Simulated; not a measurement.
# Timings for YTlSe2: PBE, HSE06 and more

The system is a crystal of composition YTlSe2. A run at the HSE06 level (8 atoms, 4×4×4 k mesh) needed 2.3 min, on one NVIDIA H100 GPU and 2 threads of an AMD EPYC 7R13 (Zen 3).

Cell: 8 atoms, space group I4_1/amd, edges of 7.563 Å, angles of 132.7°, 132.7° and 69.2°, 28.70 Å³ per atom. Single points with forces, stress and bands on a path, run with an electronic-structure code. Settings: no spin polarisation.

| Method | Basis | k mesh | Gap (eV) | Pressure (GPa) | Largest force (eV/Å) | Wall time | Hardware | Notes |
| --- | --- | --- | --- | --- | --- | --- | --- | --- |
| PBE | PAW, 420 eV | 6×6×6 | 0.64 | 0.6 | 0.015 | 25 s | 2 threads, AMD EPYC 7R13 (Zen 3) |  |
| r²SCAN | PAW, 500 eV | 6×6×6 | 0.83 | 0.0 | 0.001 | 32 s | 2 threads, AMD EPYC 7R13 (Zen 3) |  |
| HSE06 | PAW, 420 eV | 4×4×4 | 1.07 | 0.0 | 0.067 | 2.3 min | 1 × NVIDIA H100 + 2 threads, AMD EPYC 7R13 (Zen 3) | also fields on a grid |
| PBE0 | PAW, 420 eV | 4×4×4 | 1.71 | 0.1 | 0.070 | 2.5 min | 1 × NVIDIA H100 + 2 threads, AMD EPYC 7R13 (Zen 3) | also fields on a grid |

No ratio to PBE is drawn for r²SCAN, HSE06 or PBE0, since the runs differ in hardware or settings.

Starting cell: 8 atoms, space group I4_1/amd, edges of 7.604 Å, angles of 132.7°, 132.7° and 69.1°, 29.12 Å³ per atom. Relaxation of cell and atoms, run with an electronic-structure code. Settings: plane waves to 500 eV with PAW; a 6×6×6 k mesh; no spin polarisation. r²SCAN took 1.7 min on 2 threads of an AMD EPYC 7R13 (Zen 3). Result: relaxed volume 28.70 Å³/atom, gap 0.83 eV.

The r²SCAN (relaxation) run was launched with `dft run input.yaml --threads 2 --pin off --max-ram 29491MiB --backend cpu --events-out ev --progress --plain --runs-dir out`.

Times are wall-clock times, each measured once on a host shared with other jobs, which makes it rough. Other jobs may have used the GPU too. The times of the program are those of a development build of December 2026. Gaps are read on the k mesh, which can miss the band edges. Results belong to these settings; their convergence is not shown here.
